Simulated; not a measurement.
# Timings for AlBi3N4: PBEsol and r²SCAN

The system is a crystal of composition AlBi3N4. A relaxation of cell and atoms at the r²SCAN level (8 atoms, 4×6×4 k mesh) needed 20 min, on 2 threads of an Intel Xeon at 2.5 GHz (Skylake/Cascade Lake).

Starting cell: 8 atoms, space group Pm, edges of 5.467, 3.365 and 5.826 Å, angles of 90°, 13.40 Å³ per atom. Relaxation of cell and atoms, computed with an electronic-structure code. Settings: plane waves to 500 eV with PAW; a 4×6×4 k mesh; no spin polarisation. r²SCAN took 20 min on 2 threads of an Intel Xeon at 2.5 GHz (Skylake/Cascade Lake). Result: relaxed volume 18.84 Å³/atom, gap 0.79 eV.

Starting cell: 8 atoms, space group Pm, edges of 5.470, 3.367 and 5.828 Å, angles of 90°, 13.42 Å³ per atom. Relaxation of cell and atoms, computed with an electronic-structure code. Settings: plane waves to 420 eV with PAW; a 4×6×4 k mesh; no spin polarisation. PBEsol took 81 s on 2 threads of an AMD EPYC 9R45 (Zen 5). Result: relaxed volume 18.05 Å³/atom, gap 0.36 eV.

The r²SCAN run was launched with `dft run input.yaml --threads 2 --pin off --max-ram 5120MiB --backend cpu --events-out ev --progress --plain --runs-dir out`.

Each time is the wall time of a single run on a host shared with other jobs, which makes it rough. The times of the program are those of a development build of December 2026. Gaps are read on the k mesh, which can miss the band edges. The results hold for the settings shown, and need not be converged.
